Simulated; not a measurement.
# ScIn2Se2 at 2 levels of theory: results, times and hardware

The system is a crystal of composition ScIn2Se2. A run at the r²SCAN level (5 atoms, 12×12×12 k mesh) took 3.9 min, on 1 thread of an Intel Xeon 6975P-C (Granite Rapids). Every run below took under five minutes.

Cell: 5 atoms, space group R-3m, edges of 10.805 Å, angles of 20.3°, 26.54 Å³ per atom. Single points with forces, stress, bands on a path, DOS, Bader charges, populations and fields on a grid, computed with an electronic-structure code. Settings: a 12×12×12 k mesh; no spin polarisation. Hardware for each run: 1 thread of an Intel Xeon 6975P-C (Granite Rapids).
- PBE (plane waves to 420 eV with PAW): 2.1 min; no gap, pressure 0.0 GPa, largest force 0.001 eV/Å
- r²SCAN (plane waves to 500 eV with PAW): 3.9 min; no gap, pressure −0.8 GPa, largest force 0.075 eV/Å

No ratio is drawn from the two times, since the runs differ in settings.

The r²SCAN run was launched with `dft run input.yaml --threads 1 --pin off --max-ram 2560MiB --backend cpu --events-out ev --progress --plain --runs-dir out`.

Each time is the wall time of a single run on a host shared with other jobs, which makes it rough. The program was a development build of December 2026, and later builds may differ in speed. Results belong to these settings; their convergence is not shown here.
